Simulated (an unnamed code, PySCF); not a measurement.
# The cost of calculations on C5H6O2S2

C5H6O2S2 (SMILES CS(=O)c1cscc1O) has 15 atoms, and is taken here as neutral and with spin multiplicity 1.

Neighbour distances include: S–O 1.46 Å, C–S 1.71 to 1.86 Å, C–O 1.36 Å, C–C 1.36 to 1.42 Å. Single points, run with the unnamed code. Each one ran with 4 threads of an Arm Neoverse V1.

| Method | Basis | Energy (hartree) | Wall time | Notes |
| --- | --- | --- | --- | --- |
| r²SCAN-D4 | def2-SVP (164 functions) | −1140.15821 | 3.6 s | no search from other starts |
| HF | STO-3G (59 functions) | −1124.34220 | 0.34 s |  |

No ratio is drawn from the two times, since the runs differ in settings.

Another geometry was used too. Neighbour distances include: S–O 1.48 Å, C–S 1.71 to 1.85 Å, C–O 1.34 Å, C–C 1.36 to 1.43 Å. NMR calculation with field gradients and fields on a grid, run with PySCF 2.14.0 (with in-house routines). Settings: pcSseg-1 (197 functions); density fitting; PBE0. Result: mean C shielding 69.8 ppm, mean H shielding 26.55 ppm, HOMO–LUMO gap 5.55 eV.

The r²SCAN-D4/def2-SVP run was launched with `dft run input.yaml --threads 4 --pin off --max-ram 7830MiB --events-out events.jsonl --progress --plain --runs-dir runs`.

Each time is the wall time of a single run on a shared host, where other jobs can slow it. The times of the unnamed code are those of a development build of December 2026. Unless noted, its times include a search for a lower state from other starts. The results hold for the settings shown, and need not be converged.
